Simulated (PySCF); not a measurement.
# C4H7FO2S at 2 levels of theory: results, times and hardware

C4H7FO2S (SMILES O=S1(=O)CCC(F)C1) has 15 atoms, and is taken here as neutral and with spin multiplicity 1. A run at the PBE0/def2-SVP level (151 basis functions) needed 9.5 s in PySCF, on 1 thread of an Arm Neoverse V1. Every run below took under a minute.

Neighbour distances include: S–O 1.43 to 1.44 Å, C–S 1.82 to 1.84 Å, C–F 1.38 Å, C–C 1.51 to 1.53 Å. NMR calculation, computed with PySCF 2.14.0 (with in-house routines). Settings: pcSseg-1 (178 functions); density fitting; continuum solvent, acetone. B97-2 took 22 s on 1 thread of an Arm Neoverse V1. Result: mean C shielding 124.6 ppm, mean H shielding 28.34 ppm, HOMO–LUMO gap 9.29 eV.

The geometry is the same as above. Single point, computed with PySCF 2.14.0 (with in-house routines). Settings: def2-SVP (151 functions); density fitting; continuum solvent, acetone. PBE0 took 9.5 s on 1 thread of an Arm Neoverse V1. Result: energy −804.06253 hartree, HOMO–LUMO gap 9.64 eV, dipole 5.56 D.

Each time is the wall time of a single run on a host shared with other jobs, which makes it rough. Results belong to these settings; their convergence is not shown here.
